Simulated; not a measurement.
# MgGeNH2Br at 2 levels of theory: results, times and hardware

MgGeNH2Br (SMILES [NH2+]=[Ge-][Mg][Br]) has 6 atoms, and is taken here as neutral and with spin multiplicity 3, which need not be its ground state. A run at the r²SCAN-D4/def2-SVP level (106 basis functions) needed 4.2 s, on 2 threads of an Arm Neoverse V2. Every run below took under ten seconds.

Neighbour distances: Mg–Br 2.47 Å, Mg–Ge 2.56 Å, Ge–N 1.85 Å, N–H 1.01 Å. Single points, computed with an electronic-structure code. Settings: unrestricted. Each run used 2 threads of an Arm Neoverse V2.

| Method | Basis | Energy (hartree) | Wall time | Notes |
| --- | --- | --- | --- | --- |
| r²SCAN-D4 | def2-SVP (106 functions) | −4906.47243 | 4.2 s | no search from other starts |
| HF | STO-3G (52 functions) | −4848.43832 | 0.85 s |  |

No cost ratio is given, since the runs differ in settings.

The r²SCAN-D4/def2-SVP run was launched with `dft run input.yaml --threads 2 --pin off --max-ram 4350MiB --events-out events.jsonl --progress --plain --runs-dir runs`.

Times are wall-clock times, each measured once on a host shared with other jobs, which makes it rough. The program was a development build of December 2026, and later builds may differ in speed. Unless noted, its times include a search for a lower state from other starts. The results hold for the settings shown, and need not be converged.
